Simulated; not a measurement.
# C2H6OSi2: results and run times by method

C2H6OSi2 (SMILES O=C1C[SiH]1[SiH3]) has 11 atoms, and is taken here as neutral and with spin multiplicity 1. A run at the CCSD(T)/def2-TZVPP level (261 basis functions) took 2.2 min, on 4 threads of an Arm Neoverse V2. Every run below took under five minutes.

Neighbour distances include: Si–Si 2.33 Å, Si–C 1.89 to 1.91 Å, C–O 1.19 Å, C–C 1.49 Å. Single points, computed with an electronic-structure code. Each run used 4 threads of an Arm Neoverse V2.

| Method | Basis | Energy (hartree) | Correlation energy (hartree) | HOMO–LUMO gap (eV) | Dipole (D) | Wall time | Notes |
| --- | --- | --- | --- | --- | --- | --- | --- |
| PBE-D4 | def2-TZVPP (261 functions) | −733.56778 | – | 2.43 | 2.53 | 3.1 s | also forces |
| r²SCAN-D4 | def2-TZVPP (261 functions) | −733.90355 | – | 2.82 | 2.68 | 5.5 s | also forces |
| PBE0-D4 | def2-TZVPP (261 functions) | −733.62475 | – | 4.71 | – | 3.8 s |  |
| ωB97M-V | def2-TZVPP (261 functions) | −733.92854 | – | 9.04 | 2.99 | 11 s | also forces |
| ωB97X-V | def2-TZVPP (261 functions) | −733.89507 | – | 9.27 | – | 7.5 s |  |
| B2PLYP | def2-TZVPP (261 functions) | −733.67149 | – | – | – | 5.5 s | 13 frozen orbitals |
| MP2 | def2-QZVPP (491 functions) | −732.83172 | −0.85075 | – | – | 25 s | 13 frozen orbitals |
| CCSD(T) | def2-TZVPP (261 functions) | −732.83595 | −0.87953 | – | – | 2.2 min | 13 frozen orbitals |

At the same numerical settings on the same kind of machine, r²SCAN-D4/def2-TZVPP took about 1.8 times as long as PBE-D4/def2-TZVPP, and ωB97M-V/def2-TZVPP about 3.4 times. No ratio to PBE-D4/def2-TZVPP is drawn for the other higher levels, since the runs differ in settings.

The CCSD(T)/def2-TZVPP run was launched with `dft run in.yaml --threads 4 --pin off --events-out ev --progress --plain --max-ram 10444MiB`.

Each time is the wall time of a single run on a host shared with other jobs, which makes it rough. The program was a development build of December 2026, and later builds may differ in speed. Unless noted, its times include a search for a lower state from other starts. Results belong to these settings; their convergence is not shown here.
